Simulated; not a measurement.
# BaAuAs at 2 levels of theory: results, times and hardware

The system is a crystal of composition BaAuAs. A relaxation of cell and atoms at the r²SCAN level (6 atoms, 9×9×4 k mesh) needed 2.7 min, on 1 thread of an Arm Neoverse V1. Every run below took under five minutes.

Starting cell: 6 atoms, space group P6_3/mmc, edges of 4.581, 4.581 and 9.168 Å, angles of 90°, 90° and 120°, 27.77 Å³ per atom. Relaxations of cell and atoms, computed with an electronic-structure code. Settings: a 9×9×4 k mesh; no spin polarisation.

| Method | Basis | Relaxed volume (Å³/atom) | Gap (eV) | Wall time | Hardware |
| --- | --- | --- | --- | --- | --- |
| PBE | PAW, 420 eV | 28.09 | none | 48 s | 1 thread, Intel Xeon Platinum 8488C (Sapphire Rapids) |
| r²SCAN | PAW, 500 eV | 27.55 | none | 2.7 min | 1 thread, Arm Neoverse V1 |

No cost ratio is given, since the runs differ in hardware and settings.

The r²SCAN run was launched with `dft run input.yaml --threads 1 --pin off --max-ram 2560MiB --backend cpu --events-out ev --progress --plain --runs-dir out`.

Times are wall-clock times, each measured once on a host shared with other jobs, which makes it rough. The times of the program are those of a development build of December 2026. The results hold for the settings shown, and need not be converged.
